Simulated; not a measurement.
# Timings for SiN2H5I: HF and r²SCAN

SiN2H5I (SMILES I.[H]N=[SiH]N) has 9 atoms, and is taken here as neutral and with spin multiplicity 1. A run at the r²SCAN-D4/def2-SVP level (97 basis functions) finished in 1.6 s, on 2 threads of an Arm Neoverse V2.

Neighbour distances: Si–N 1.62 to 1.69 Å, I–H 1.62 Å, Si–H 1.45 Å, N–H 1.00 to 1.01 Å. No bond of normal length joins HI and SiN2H4, which come within 1.69 Å. Single points, run with an electronic-structure code. Hardware for each run: 2 threads of an Arm Neoverse V2.

| Method | Basis | Energy (hartree) | Wall time | Notes |
| --- | --- | --- | --- | --- |
| r²SCAN-D4 | def2-SVP (97 functions) | −699.56307 | 1.6 s | no search from other starts; core potential |
| HF | STO-3G (51 functions) | −7246.59817 | 0.32 s |  |

No ratio is drawn from the two times, since the runs differ in settings.

The r²SCAN-D4/def2-SVP run was launched with `dft run input.yaml --threads 2 --pin off --max-ram 4350MiB --events-out events.jsonl --progress --plain --runs-dir runs`.

Times are wall-clock times, each measured once on a host shared with other jobs, which makes it rough. The program was a development build of December 2026, and later builds may differ in speed. Unless noted, its times include a search for a lower state from other starts. The results hold for the settings shown, and need not be converged.
